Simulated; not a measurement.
# What PBE and RPA@PBE cost for Zn3Se3

Zn3Se3 has 6 atoms, and is taken here with a charge of +1 and with spin multiplicity 2. A run at the RPA@PBE/def2-SVP level (189 basis functions) took 23 s, on 4 threads of an Arm Neoverse N1, building on an earlier run. Every run below took under five minutes.

Neighbour distances: Se–Se 2.31 Å, Zn–Se 2.28 to 2.50 Å, Zn–Zn 2.49 to 2.81 Å. Single points, run with an electronic-structure code. Settings: unrestricted; no search from other starts. Each one ran with 4 threads of an Arm Neoverse N1.

| Method | Basis | Energy (hartree) | Correlation energy (hartree) | Wall time | Notes |
| --- | --- | --- | --- | --- | --- |
| PBE-D4 | def2-SVP (189 functions) | −12539.22658 | – | 15 s | started from an earlier run; also forces |
| r²SCAN-D4 | def2-SVP (189 functions) | −12541.05293 | – | 32 s | started from an earlier run |
| HF | STO-3G (108 functions) | −12392.94380 | – | 2.0 min |  |
| BHLYP-D4 | def2-SVP (189 functions) | −12540.97574 | – | 28 s | started from an earlier run |
| LC-ωPBE | def2-SVP (189 functions) | −12539.36809 | – | 21 s | started from an earlier run |
| PBE0-D4 | def2-SVP (189 functions) | −12539.52650 | – | 16 s | started from an earlier run |
| MP2 | def2-SVP (189 functions) | −12532.80890 | −1.56514 | 40 s | 54 frozen orbitals; started from an earlier run |
| RPA@PBE | def2-SVP (189 functions) | −12533.22491 | −2.08273 | 23 s | 54 frozen orbitals; started from an earlier run |

No ratio to PBE-D4/def2-SVP is drawn for the higher levels, since the runs differ in settings. ⟨S²⟩ of the unrestricted determinant reaches 4.57, against 0.75 for a pure spin state.

The RPA@PBE/def2-SVP run was launched with `dft run in.yaml --threads 4 --pin off --events-out ev --progress --plain --max-ram 4787MiB`.

Each time is the wall time of a single run on a shared host, where other jobs can slow it. The times of the program are those of a development build of December 2026. The results hold for the settings shown, and need not be converged.
